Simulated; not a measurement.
# SiN2H2F: results and run times by method

SiN2H2F (SMILES N=[Si]([NH-])F) has 6 atoms, and is taken here with a charge of −1 and with spin multiplicity 3, which need not be its ground state. A run at the PBE0/def2-TZVPD level (175 basis functions) needed 40 s, on 1 thread of an AMD EPYC (Zen 3). Every run below took under a minute.

Neighbour distances: Si–F 1.67 Å, Si–N 1.63 to 1.64 Å, N–H 1.02 Å. Single point, run with an electronic-structure code. Settings: def2-TZVPD (175 functions); unrestricted. PBE0 took 40 s on 1 thread of an AMD EPYC (Zen 3). Result: energy −499.78151 hartree.

Another geometry was used too. Neighbour distances: Si–F 1.68 Å, Si–N 1.64 Å, N–H 1.02 Å. Single point, computed with an electronic-structure code. Settings: def2-SVPD (103 functions); unrestricted; no search from other starts. r²SCAN-D4 took 11 s on 1 thread of an AMD EPYC (Zen 3). Result: energy −499.64706 hartree.

The highest filled level lies above zero in at least one run, where the extra charge is then held only by the finite basis.

The PBE0/def2-TZVPD run was launched with `dft run input.yaml --threads 1 --pin off --max-ram 2610MiB --events-out events.jsonl --progress --plain --runs-dir runs`.

Times are wall-clock times, each measured once on a shared host, where other jobs can slow it. The program was a development build of December 2026, and later builds may differ in speed. Unless noted, its times include a search for a lower state from other starts. Results belong to these settings; their convergence is not shown here.
